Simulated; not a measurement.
# What PBEsol and r²SCAN cost for Sb2H

The system is a crystal of composition Sb2H. A relaxation of cell and atoms at the r²SCAN level (3 atoms, 8×8×6 k mesh) needed 7.1 min, on 1 thread of an Intel Xeon at 2.7 GHz.

Starting cell: 3 atoms, space group C2/m, edges of 2.508, 2.508 and 4.185 Å, angles of 96°, 96° and 67.1°, 8.02 Å³ per atom. Relaxation of cell and atoms, run with an electronic-structure code. Settings: plane waves to 500 eV with PAW; an 8×8×6 k mesh; no spin polarisation. r²SCAN took 7.1 min on 1 thread of an Intel Xeon at 2.7 GHz. Result: relaxed volume 22.34 Å³/atom, no gap.

Starting cell: 3 atoms, space group C2/m, edges of 2.487, 2.487 and 4.163 Å, angles of 96.1°, 96.1° and 67.4°, 7.86 Å³ per atom. Relaxation of cell and atoms, computed with an electronic-structure code. Settings: plane waves to 420 eV with PAW; an 8×8×6 k mesh; no spin polarisation. PBEsol took 2.5 min on 1 thread of an Arm Neoverse V2. Result: relaxed volume 21.46 Å³/atom, no gap.

The r²SCAN run was launched with `dft run input.yaml --threads 1 --pin off --max-ram 2560MiB --backend cpu --events-out ev --progress --plain --runs-dir out`.

Times are wall-clock times, each measured once on a host shared with other jobs, which makes it rough. The times of the program are those of a development build of December 2026. The results hold for the settings shown, and need not be converged.
